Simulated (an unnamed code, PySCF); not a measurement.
# The cost of calculations on C3H9AlO

C3H9AlO has 14 atoms, and is taken here as neutral and with spin multiplicity 1.

Neighbour distances: Al–O 1.71 Å, Al–C 1.95 to 1.96 Å, C–O 1.38 Å, C–H 1.10 to 1.11 Å. Single points, computed with the unnamed code. Hardware for each run: one NVIDIA H100 GPU and 2 threads of an AMD EPYC 7R13 (Zen 3).

| Method | Basis | Energy (hartree) | Dipole (D) | Wall time | Notes |
| --- | --- | --- | --- | --- | --- |
| PBE-D4 | def2-TZVPP | −437.14790 | 0.75 | 10 s | also forces |
| r²SCAN-D4 | def2-TZVPP | −437.39544 | 0.77 | 5.3 s | also forces |
| B3LYP-D4 | def2-TZVPP | −437.58399 | 0.79 | 8.6 s | also forces |
| PBE0-D4 | def2-QZVPP | −437.21255 | 0.82 | 14 s | also forces |
| ωB97M-V | def2-QZVPP | −437.43645 | 0.82 | 15 s | also forces |
| PBE-QIDH | def2-TZVPP | −437.07299 | – | 9.0 s |  |
| MP2 | def2-QZVPP | −436.69622 | – | 13 s |  |
| CCSD(T) | def2-QZVPP | −436.77238 | – | 2.8 min |  |

No ratio to PBE-D4/def2-TZVPP is drawn for the higher levels, because of different settings or a GPU on a shared host.

Another geometry was used too. Neighbour distances: Al–O 1.70 Å, Al–C 1.94 to 1.95 Å, C–O 1.39 Å, C–H 1.09 to 1.10 Å. The geometry need not be a minimum. Single points, run with the unnamed code. Settings: def2-TZVPP. Each one ran with 4 threads of an AMD EPYC 7R13 (Zen 3).

| Method | Energy (hartree) | Correlation energy (hartree) | Wall time | Notes |
| --- | --- | --- | --- | --- |
| PBE-D4 | −437.14781 | – | 2.5 s |  |
| RPA@PBE | −437.14360 | −1.42585 | 8.5 s | 9 frozen orbitals |

No ratio is drawn from the two times, because of possibly different loads on the hosts.

Another geometry was used too. Neighbour distances: Al–O 1.70 Å, Al–C 1.95 Å, C–O 1.39 Å, C–H 1.09 to 1.10 Å. Single points, computed with PySCF 2.14.0. Settings: density fitting. Hardware for each run: 2 threads of an Intel Xeon 6975P-C (Granite Rapids).

| Method | Basis | Energy (hartree) | Correlation energy (hartree) | HOMO–LUMO gap (eV) | Dipole (D) | Notes |
| --- | --- | --- | --- | --- | --- | --- |
| PBE-D4 | def2-TZVPP (292 functions) | −437.14796 | – | 5.41 | 0.81 |  |
| r²SCAN-D4 | def2-TZVPP (292 functions) | −437.39634 | – | 6.08 | 0.84 |  |
| ωB97M-V | def2-TZVPP (292 functions) | −437.41897 | – | 11.31 | 0.87 |  |
| PBE-QIDH | def2-TZVPP (292 functions) | −437.07428 | – | – | – | 9 frozen orbitals |
| MP2 | def2-TZVPP (292 functions) | −436.62157 | −0.85095 | – | – | 9 frozen orbitals |
| CCSD(T) | def2-TZVP (215 functions) | −436.67780 | −0.91054 | – | – | 9 frozen orbitals |

The CCSD(T)/def2-TZVP run was launched with `python input.py`.

Each time is the wall time of a single run on a host shared with other jobs, which makes it rough. Other jobs may have used the GPU too. The times of the unnamed code are those of a development build of December 2026. Unless noted, its times include a search for a lower state from other starts. Results belong to these settings; their convergence is not shown here.
